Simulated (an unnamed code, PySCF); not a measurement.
What CCSD(T) cost for C3H7BO2

C3H7BO2 (SMILES CC1COBO1) has 13 atoms, and is taken here as neutral and with spin multiplicity 1. A run at the CCSD(T)/def2-SVP level (119 basis functions) needed 22 s in the unnamed code, on 2 threads of an Intel Xeon at 2.7 GHz.

Neighbour distances include: C–O 1.42 to 1.43 Å, B–O 1.36 Å, C–C 1.51 to 1.55 Å, C–H 1.10 Å. NMR calculations, computed with PySCF 2.14.0 (with in-house routines). Settings: pcSseg-1 (137 functions); density fitting.

Method  Mean C shielding (ppm)  Mean H shielding (ppm)  HOMO–LUMO gap (eV)
OPBE    127.9                   28.32                   6.58
PBE     120.1                   28.28                   6.46
B3LYP   120.3                   28.52                   8.45
PBE0    126.8                   28.40                   8.96

Another geometry was used too. Neighbour distances include: C–O 1.43 to 1.45 Å, B–O 1.37 Å, C–C 1.52 to 1.56 Å, C–H 1.11 Å. Single points, run with the unnamed code. Hardware for each run: 2 threads of an Intel Xeon at 2.7 GHz.

Method   Basis                       Energy (hartree)  Correlation energy (hartree)  Wall time  Notes
MP2      def2-TZVPP (284 functions)  −293.36767        −1.07136                      12 s       6 frozen orbitals
CCSD(T)  def2-SVP (119 functions)    −292.89944        −0.94091                      22 s       6 frozen orbitals

No ratio is drawn from the two times, since the runs differ in settings.

Another geometry was used too. Neighbour distances include: C–O 1.41 to 1.42 Å, B–O 1.36 Å, C–C 1.52 to 1.55 Å, C–H 1.09 to 1.10 Å. Single point, run with the unnamed code. Settings: def2-SVP (119 functions); no search from other starts. r²SCAN-D4 took 2.8 s on 2 threads of an Intel Xeon at 2.7 GHz. Result: energy −293.53090 hartree.

The CCSD(T)/def2-SVP run was launched with:
    dft run input.yaml --threads 2 --pin off --max-ram 4350MiB --events-out events.jsonl --progress --plain --runs-dir runs

Times are wall-clock times, each measured once on a shared host, where other jobs can slow it. The times of the unnamed code are those of a development build of December 2026. Unless noted, its times include a search for a lower state from other starts. Results belong to these settings; their convergence is not shown here.
